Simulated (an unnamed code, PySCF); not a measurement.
# How long does B3LYP take for C4H8O?

C4H8O has 13 atoms, and is taken here with a charge of +1 and with spin multiplicity 2. A run at the B3LYP-D4/6-31++G** level (138 basis functions) needed 3.9 s in the unnamed code, on 4 threads of an Arm Neoverse V1.

Neighbour distances: C–O 1.35 to 1.41 Å, C–C 1.33 to 1.49 Å, C–H 1.08 to 1.10 Å. Single point with forces, computed with the unnamed code. Settings: 6-31++G** (138 functions); unrestricted. B3LYP-D4 took 3.9 s on 4 threads of an Arm Neoverse V1. Result: energy −232.15057 hartree.

Another geometry was used too. Neighbour distances: C–O 1.29 to 1.44 Å, C–C 1.42 to 1.48 Å, C–H 1.09 to 1.10 Å. Single point, run with PySCF 2.14.0 (with in-house routines). Settings: def2-TZVP (203 functions); unrestricted; density fitting; ωB97X-D3(BJ). Result: energy −232.31761 hartree.

The B3LYP-D4/6-31++G** run was launched with `dft run in.yaml --threads 4 --pin off --events-out ev --progress --plain --max-ram 10444MiB`.

Each time is the wall time of a single run on a host shared with other jobs, which makes it rough. The unnamed code was a development build of December 2026, and later builds may differ in speed. Unless noted, its times include a search for a lower state from other starts. The results hold for the settings shown, and need not be converged.
